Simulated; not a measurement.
KZn16Sn15P32: results and run times by method

The system is a supercell of composition KZn16Sn15P32. A run at the HSE06 level (64 atoms, 1×1×1 shifted k mesh) needed 55 s, on one NVIDIA GB200 GPU and 8 threads of an Arm Neoverse V2.

Cell: 64 atoms, edges of 11.244, 11.244 and 11.281 Å, angles of 90°, 22.28 Å³ per atom. Single points with forces, populations and analysis of states, computed with an electronic-structure code. Settings: a 1×1×1 shifted k mesh; spin-polarised; symmetry off. Each run used one NVIDIA GB200 GPU and 8 threads of an Arm Neoverse V2.

Method  Basis        Gap (eV)  Largest force (eV/Å)  Net moment (μB)  Wall time
r²SCAN  PAW, 500 eV  0.36      0.173                 1.00             7.7 s
HSE06   PAW, 420 eV  –         0.434                 –                55 s

No ratio is drawn from the two times, since the runs differ in settings. At one k point in this cell, the results of HSE06 may be off.

The HSE06 run was launched with:
    dft run in.yaml --threads 8 --pin off --max-ram 118750MiB --runs-dir r --events-out ev --progress --plain --backend cuda --devices 0, --max-vram 170GiB

Times are wall-clock times, each measured once on a host shared with other jobs, which makes it rough. Other jobs may have used the GPU too. The program was a development build of December 2026, and later builds may differ in speed. With spin, its times can include a search for a lower state. Gaps lie between the cell's highest filled and lowest empty level on the k mesh. Results belong to these settings; their convergence is not shown here.
